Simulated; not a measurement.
C2H3BeP at 2 levels of theory: results, times and hardware

C2H3BeP (SMILES [BeH-]1[C]2=C[PH+]12) has 7 atoms, and is taken here as neutral and with spin multiplicity 1. A run at the r²SCAN-D4/def2-SVP level (70 basis functions) needed 2.3 s, on 2 threads of an Intel Xeon at 2.5 GHz (Skylake/Cascade Lake).

Neighbour distances include: C–P 1.85 to 2.02 Å, Be–P 2.22 Å, C–C 1.29 Å, Be–C 1.67 Å. Single points, computed with an electronic-structure code. Each run used 2 threads of an Intel Xeon at 2.5 GHz (Skylake/Cascade Lake).

Method     Basis                    Energy (hartree)  Wall time  Notes
r²SCAN-D4  def2-SVP (70 functions)  −433.75975        2.3 s      no search from other starts
HF         STO-3G (27 functions)    −427.81410        0.72 s

No ratio is drawn from the two times, since the runs differ in settings.

The r²SCAN-D4/def2-SVP run was launched with:
    dft run input.yaml --threads 2 --pin off --max-ram 4350MiB --events-out events.jsonl --progress --plain --runs-dir runs

Each time is the wall time of a single run on a host shared with other jobs, which makes it rough. The times of the program are those of a development build of December 2026. Unless noted, its times include a search for a lower state from other starts. The results hold for the settings shown, and need not be converged.
